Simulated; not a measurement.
The cost of calculations on BaSnF4

The system is a crystal of composition BaSnF4. A run at the HSE06 level (6 atoms, 4×4×4 k mesh) finished in 88 s, on 4 threads of an Arm Neoverse V2. Every run below took under five minutes.

Cell: 6 atoms, space group R-3m, edges of 7.256 Å, angles of 34.1°, 17.81 Å³ per atom. Single points with forces, stress and bands on a path, computed with an electronic-structure code. Settings: no spin polarisation. Each one ran with 4 threads of an Arm Neoverse V2.

Method  Basis        k mesh  Gap (eV)  Pressure (GPa)  Largest force (eV/Å)  Wall time  Notes
PBE     PAW, 420 eV  8×8×8   3.76      3.1             0.062                 6.7 s      also fields on a grid
r²SCAN  PAW, 500 eV  8×8×8   4.01      1.1             0.003                 11 s
HF      PAW, 420 eV  4×4×4   11.23     5.9             0.074                 90 s
HSE06   PAW, 420 eV  4×4×4   4.93      1.8             0.046                 88 s       also fields on a grid
PBE0    PAW, 420 eV  4×4×4   5.67      1.7             0.045                 81 s       also fields on a grid

No ratio to PBE is drawn for r²SCAN, HSE06 or PBE0, since the runs differ in settings.

Starting cell: 6 atoms, space group R-3m, edges of 7.326 Å, angles of 34°, 18.31 Å³ per atom. Relaxations of cell and atoms, run with an electronic-structure code. Settings: a 6×6×6 k mesh; no spin polarisation. Each one ran with 4 threads of an Arm Neoverse V2.

Method        Basis        Relaxed volume (Å³/atom)  Gap (eV)  Wall time  Notes
PBE-D4        PAW, 420 eV  18.33                     3.81      6.6 s
r²SCAN+rVV10  PAW, 500 eV  17.81                     3.89      41 s       also fields on a grid

No cost ratio is given, since the runs differ in settings.

The HSE06 run was launched with:
    dft run input.yaml --threads 4 --pin off --max-ram 5529MiB --backend cpu --events-out ev --progress --plain --runs-dir out

Each time is the wall time of a single run on a shared host, where other jobs can slow it. The program was a development build of December 2026, and later builds may differ in speed. Gaps are read on the k mesh, which can miss the band edges. Results belong to these settings; their convergence is not shown here.
